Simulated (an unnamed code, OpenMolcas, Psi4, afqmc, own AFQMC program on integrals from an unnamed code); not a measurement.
# The cost of calculations on CH3AlO

CH3AlO (SMILES [CH3][Al]=[O]) has 6 atoms, and is taken here as neutral and with spin multiplicity 1. A run at the AFQMC/CISD/def2-TZVP level (117 basis functions) finished in afqmc, on one NVIDIA H100 GPU and 2 threads of an AMD EPYC 7R13 (Zen 3), building on an earlier run.

Neighbour distances: Al–O 1.60 Å, Al–C 1.93 Å, C–H 1.09 Å. Single points, computed with the unnamed code.

| Method | Basis | Energy (hartree) | Correlation energy (hartree) | HOMO–LUMO gap (eV) | Wall time | Hardware | Notes |
| --- | --- | --- | --- | --- | --- | --- | --- |
| BLYP-D4 | def2-TZVPP (146 functions) | −357.60963 | – | 3.53 | 1.3 s | 2 threads, AMD EPYC 7R13 (Zen 3) |  |
| revPBE-D4 | def2-TZVPP (146 functions) | −357.54473 | – | 3.63 | 1.3 s | 2 threads, AMD EPYC 7R13 (Zen 3) |  |
| B97M-V | def2-TZVPP (146 functions) | −357.53593 | – | 3.93 | 5.0 s | 2 threads, AMD EPYC 7R13 (Zen 3) |  |
| r²SCAN-D4 | def2-TZVPP (146 functions) | −357.53079 | – | – | 1.4 s | 2 threads, Intel Xeon Platinum 8488C (Sapphire Rapids) |  |
| HSE06-D4 | def2-TZVPP (146 functions) | −357.35986 | – | 4.94 | 2.3 s | 2 threads, AMD EPYC 7R13 (Zen 3) |  |
| PBE0-D4 | def2-TZVPP (146 functions) | −357.37172 | – | 5.71 | 2.5 s | 2 threads, AMD EPYC 7R13 (Zen 3) |  |
| r²SCANh-D4 | def2-TZVPP (146 functions) | −357.51941 | – | 4.94 | 2.7 s | 2 threads, AMD EPYC 7R13 (Zen 3) |  |
| PBE-QIDH | def2-TZVPP (146 functions) | −357.26496 | – | – | 3.0 s | 2 threads, AMD EPYC 7R13 (Zen 3) | 7 frozen orbitals |
| RPA@PBE | def2-TZVPP (146 functions) | −357.19561 | −0.80426 | – | 6.0 s | 2 threads, AMD EPYC 7R13 (Zen 3) | 7 frozen orbitals |
| CCSD(T) | def2-TZVPP (146 functions) | −356.96627 | −0.53456 | – | 27 s | 2 threads, AMD EPYC 7R13 (Zen 3) | 7 frozen orbitals |
| CCSD(T) | def2-QZVPP (274 functions) | −357.01138 | −0.56704 | – | 8.0 s | 1 × NVIDIA H100 + 2 threads, AMD EPYC 7R13 (Zen 3) | 7 frozen orbitals |

No ratio to BLYP-D4/def2-TZVPP is drawn for the higher levels, because of different hardware or settings or possibly different loads on the hosts. A busy host probably lengthened several of these runs.

Neighbour distances: Al–O 1.60 Å, Al–C 1.93 Å, C–H 1.09 Å. Single points, computed with Psi4 1.11. Settings: aug-cc-pVDZ (100 functions).

| Method | Energy (hartree) | Correlation energy (hartree) | HOMO–LUMO gap (eV) | Dipole (D) | Hardware | Notes |
| --- | --- | --- | --- | --- | --- | --- |
| PBE | −357.30087 | – | 3.65 | 5.53 | 1 thread, Intel Xeon Platinum 8488C (Sapphire Rapids) |  |
| r²SCAN | −357.48040 | – | 4.23 | 5.71 | 1 thread, Intel Xeon 6975P-C (Granite Rapids) | also forces |
| HF | −356.38510 | – | 10.83 | 6.76 | 1 thread, Intel Xeon Platinum 8375C (Ice Lake) | also forces |
| ωB97M-V | −357.50910 | – | 9.26 | 6.06 | 1 thread, Intel Xeon Platinum 8375C (Ice Lake) |  |
| DSD-PBEP86 | −357.08177 | – | – | – | 1 thread, Intel Xeon 6975P-C (Granite Rapids) | 7 frozen orbitals; density fitting for correlation |
| MP2 | −356.81729 | −0.43220 | – | – | 1 thread, Intel Xeon Platinum 8375C (Ice Lake) | 7 frozen orbitals |
| MP3 | −356.81730 | −0.43221 | – | – | 1 thread, Intel Xeon 6975P-C (Granite Rapids) | 7 frozen orbitals |
| CCSD(T) | −356.84802 | −0.46292 | – | – | 1 thread, Intel Xeon Platinum 8375C (Ice Lake) | 7 frozen orbitals |

MP2 gives 93 % of the correlation energy of CCSD(T).

Another geometry was used too. Neighbour distances: Al–O 1.60 Å, Al–C 1.94 Å, C–H 1.10 Å. Single point, run with afqmc (an in-house AFQMC program). Settings: def2-TZVP (117 functions); 16 correlated electrons; integrals made beforehand. AFQMC/CISD (phaseless, with the CISD trial state; statistical error 0.31 millihartree) result: energy −356.95880 hartree.

Neighbour distances: Al–O 1.60 Å, Al–C 1.93 Å, C–H 1.09 Å. Single points, computed with OpenMolcas 26.06. Settings: aug-cc-pVDZ (100 functions). Each run used 1 thread of an Arm Neoverse V1.

| Method | Energy (hartree) | Correlation energy (hartree) | HOMO–LUMO gap (eV) | Dipole (D) | Notes |
| --- | --- | --- | --- | --- | --- |
| PBE | −357.30087 | – | 3.65 | 5.53 | also forces |
| r²SCAN | −357.48041 | – | 4.23 | 5.71 | also forces |
| HF | −356.38510 | – | 10.83 | 6.76 | also forces |
| B3LYP | −357.59340 | – | 5.19 | 5.85 | also forces |
| B2PLYP | −357.35292 | – | – | – | 7 frozen orbitals |
| MP2 | −356.81729 | −0.43220 | – | – | 7 frozen orbitals |
| CCSD(T) | −356.84802 | −0.46292 | – | – | 7 frozen orbitals; Cholesky decomposition |

The AFQMC/CISD/def2-TZVP run was launched with `afqmc ham --method phaseless --trial cisd --walkers 2800 --populations 20 --least-time 60 --time-step 0.005 --steps-per-block 50 --equilibration-blocks 28 --max-blocks 4000 --target-error 0.00024 --factor-cut 1e-05 --seed 495 --release-times 0.24,0.51,0.99,1.5 --release-step 0.03 --release-every 4 --taylor-order 6`.

Each time is the wall time of a single run on a shared host, where other jobs can slow it. Other jobs may have used the GPU too. The unnamed code was a development build of December 2026, and later builds may differ in speed. Unless noted, its times include a search for a lower state from other starts. Results belong to these settings; their convergence is not shown here.
